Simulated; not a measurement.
# Timings for C16H8ClN8Rh: PBE, RPA@PBE and more

C16H8ClN8Rh has 34 atoms, and is taken here as neutral and with spin multiplicity 3, which need not be its ground state. A run at the RPA@PBE/def2-SVP level (425 basis functions) needed 22 s, on one NVIDIA H100 GPU and 2 threads of an AMD EPYC 7R13 (Zen 3), building on an earlier run. Every run below took under a minute.

Neighbour distances include: Rh–Cl 2.44 Å, Rh–N 1.97 to 1.99 Å, C–N 1.33 to 1.38 Å, C–C 1.37 to 1.47 Å. Single points, run with an electronic-structure code. Settings: unrestricted; no search from other starts; started from an earlier run. Each one ran with one NVIDIA H100 GPU and 2 threads of an AMD EPYC 7R13 (Zen 3).

| Method | Basis | Energy (hartree) | Correlation energy (hartree) | Wall time | Notes |
| --- | --- | --- | --- | --- | --- |
| PBE-D4 | def2-TZVP (869 functions) | −1622.49128 | – | 20 s | density fitting; core potential |
| B97M-V | def2-TZVP (869 functions) | −1623.66379 | – | 27 s | density fitting; core potential |
| r²SCAN-D4 | def2-TZVP (869 functions) | −1623.28780 | – | 26 s | density fitting; core potential |
| HF | STO-3G (164 functions) | −6127.60406 | – | 10 s |  |
| BHLYP-D4 | def2-TZVP (869 functions) | −1623.06451 | – | 37 s | density fitting; core potential |
| PBE0-D4 | def2-TZVP (869 functions) | −1622.46901 | – | 24 s | density fitting; core potential |
| r²SCANh-D4 | def2-TZVP (869 functions) | −1623.18745 | – | 24 s | density fitting; core potential |
| MP2 | def2-SVP (425 functions) | −1618.16297 | −3.70519 | 20 s | 29 frozen orbitals; core potential |
| RPA@PBE | def2-SVP (425 functions) | −1619.93220 | −5.81281 | 22 s | 29 frozen orbitals; core potential |

No ratio to PBE-D4/def2-TZVP is drawn for the higher levels, because of different settings or a start from an earlier run. ⟨S²⟩ of the unrestricted determinant reaches 6.01, against 2.00 for a pure spin state. A busy host probably lengthened the runs of PBE-D4/def2-TZVP, PBE0-D4/def2-TZVP and RPA@PBE/def2-SVP.

The RPA@PBE/def2-SVP run was launched with `dft run in.yaml --threads 2 --pin off --events-out ev --progress --plain --max-ram 32768MiB --backend cuda --devices 0, --max-vram 18GiB`.

Each time is the wall time of a single run on a shared host, where other jobs can slow it. Other jobs may have used the GPU too. The times of the program are those of a development build of December 2026. Results belong to these settings; their convergence is not shown here.
